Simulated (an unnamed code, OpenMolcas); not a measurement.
# BClF2: results and run times by method

BClF2 has 4 atoms, and is taken here with a charge of −1 and with spin multiplicity 2. A run at the CAM-B3LYP-D3(BJ)/def2-TZVPP level (135 basis functions) took 12 s in the unnamed code, on 1 thread of an Intel Xeon 6975P-C (Granite Rapids).

Neighbour distances: B–Cl 1.74 Å, B–F 1.31 Å. Single point with forces, computed with the unnamed code. Settings: def2-TZVPP (135 functions); unrestricted. CAM-B3LYP-D3(BJ) took 12 s on 1 thread of an Intel Xeon 6975P-C (Granite Rapids). Result: energy −684.89862 hartree.

The geometry is the same as above. Single point with forces, run with OpenMolcas 26.06. Settings: cc-pVQZ (224 functions); unrestricted; RICD fitting. HF result: energy −683.25820 hartree.

The highest filled level lies above zero in at least one run, where the extra charge is then held only by the finite basis.

The CAM-B3LYP-D3(BJ)/def2-TZVPP run was launched with `dft run job.yaml --threads 1 --pin off --max-ram 2610MiB --events-out events.jsonl --progress --plain --runs-dir runs`.

Each time is the wall time of a single run on a host shared with other jobs, which makes it rough. The times of the unnamed code are those of a development build of December 2026. Unless noted, its times include a search for a lower state from other starts. Results belong to these settings; their convergence is not shown here.
